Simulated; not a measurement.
# The cost of calculations on LiPS3

The system is a crystal of composition LiPS3. A run at the r²SCAN level (10 atoms, 10×6×4 k mesh) took 1.8 min, on 1 thread of an Arm Neoverse V2. Every run below took under five minutes.

Cell: 10 atoms, space group Pmc2_1, edges of 3.413, 6.856 and 9.852 Å, angles of 90°, 23.05 Å³ per atom. Single points with forces and stress, run with an electronic-structure code. Settings: no spin polarisation. Each one ran with 1 thread of an Arm Neoverse V2.
- PBE (plane waves to 420 eV with PAW; 4×2×2 mesh): 6.1 s; gap 0.46 eV, pressure 0.1 GPa, largest force 0.051 eV/Å
- r²SCAN (plane waves to 500 eV with PAW; 10×6×4 mesh): 1.8 min; gap 0.73 eV, pressure −1.4 GPa, largest force 0.362 eV/Å

No cost ratio is given, since the runs differ in settings.

The r²SCAN run was launched with `dft run input.yaml --threads 1 --pin off --max-ram 2560MiB --backend cpu --events-out ev --progress --plain --runs-dir out`.

Times are wall-clock times, each measured once on a host shared with other jobs, which makes it rough. The program was a development build of December 2026, and later builds may differ in speed. Gaps are read on the k mesh, which can miss the band edges. The results hold for the settings shown, and need not be converged.
